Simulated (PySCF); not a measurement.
# The cost of calculations on C8H7F3S2Si

C8H7F3S2Si (SMILES Cc1c(C(F)(F)F)sc2scc([SiH3])c12) has 21 atoms, and is taken here as neutral and with spin multiplicity 1. A run at the B3LYP/def2-SVP level (243 basis functions) finished in 40 s in PySCF, on 1 thread of an Arm Neoverse V1.

Neighbour distances include: C–S 1.72 to 1.75 Å, Si–C 1.88 Å, C–F 1.34 to 1.35 Å, C–C 1.36 to 1.49 Å. NMR calculation, run with PySCF 2.14.0 (with in-house routines). Settings: 6-31G* (222 functions); density fitting. ωB97X-D took 2.1 min on 1 thread of an Arm Neoverse V1. Result: mean C shielding 78.4 ppm, mean H shielding 28.19 ppm, HOMO–LUMO gap 9.25 eV.

The geometry is the same as above. Single point, computed with PySCF 2.14.0 (with in-house routines). Settings: def2-SVP (243 functions); density fitting. B3LYP took 40 s on 1 thread of an Arm Neoverse V1. Result: energy −1693.71412 hartree, HOMO–LUMO gap 5.44 eV, dipole 2.92 D.

Each time is the wall time of a single run on a host shared with other jobs, which makes it rough. Results belong to these settings; their convergence is not shown here.
